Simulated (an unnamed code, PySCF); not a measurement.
What LDA and CCSD(T) cost for C4H10BF

C4H10BF (SMILES CCB(F)CC) has 16 atoms, and is taken here as neutral and with spin multiplicity 1. A run at the CCSD(T)/def2-TZVPP level (326 basis functions) took 5.1 min in the unnamed code, on 4 threads of an Intel Xeon 6975P-C (Granite Rapids).

Neighbour distances: B–F 1.34 Å, C–C 1.52 Å, B–C 1.57 Å, C–H 1.09 to 1.10 Å. Single points, computed with the unnamed code. Each run used 4 threads of an Intel Xeon 6975P-C (Granite Rapids).

Method     Basis                       Energy (hartree)  Correlation energy (hartree)  HOMO–LUMO gap (eV)  Dipole (D)  Wall time  Notes
LDA        def2-TZVPP (326 functions)  −280.88751        –                             5.62                –           1.6 s
revPBE-D4  def2-TZVPP (326 functions)  −283.26210        –                             5.85                –           2.0 s
B97M-V     def2-TZVPP (326 functions)  −283.30816        –                             6.60                –           7.0 s
r²SCAN-D4  def2-TZVPP (326 functions)  −283.16738        –                             6.49                1.30        3.7 s      also forces
HSE06-D4   def2-TZVPP (326 functions)  −282.98679        –                             7.46                –           3.9 s
PBE0-D4    def2-TZVPP (326 functions)  −283.00371        –                             8.26                –           3.3 s
ωB97X-V    def2-TZVPP (326 functions)  −283.24337        –                             12.92               –           6.5 s
B2PLYP     def2-TZVPP (326 functions)  −283.09089        –                             –                   –           7.0 s      6 frozen orbitals
MP2        def2-TZVPD (315 functions)  −282.63467        −1.02936                      –                   –           15 s       6 frozen orbitals; also forces
RPA@PBE    def2-TZVPP (326 functions)  −283.28898        −1.73898                      –                   –           6.5 s      6 frozen orbitals
CCSD(T)    def2-TZVPP (326 functions)  −282.75401        −1.14591                      –                   –           5.1 min    6 frozen orbitals

With matching settings and hardware, B2PLYP/def2-TZVPP took about 4.2 times as long as LDA/def2-TZVPP, RPA@PBE/def2-TZVPP about 3.9 times and CCSD(T)/def2-TZVPP about 190 times. No ratio to LDA/def2-TZVPP is drawn for r²SCAN-D4/def2-TZVPP or MP2/def2-TZVPD, since the runs differ in settings.

Another geometry was used too. Neighbour distances: B–F 1.34 Å, C–C 1.53 to 1.54 Å, B–C 1.57 Å, C–H 1.10 Å. NMR calculations, computed with PySCF 2.14.0 (with in-house routines). Settings: pcSseg-1 (152 functions); density fitting. Hardware for each run: 1 thread of an Arm Neoverse N1.

Method  Mean C shielding (ppm)  Mean H shielding (ppm)  HOMO–LUMO gap (eV)  Notes
KT2     171.1                   30.27                   5.51
PBE0    173.0                   30.38                   7.94                also field gradients and fields on a grid

The CCSD(T)/def2-TZVPP run was launched with:
    dft run in.yaml --threads 4 --pin off --events-out ev --progress --plain --max-ram 11315MiB

Times are wall-clock times, each measured once on a shared host, where other jobs can slow it. The times of the unnamed code are those of a development build of December 2026. Unless noted, its times include a search for a lower state from other starts. The results hold for the settings shown, and need not be converged.
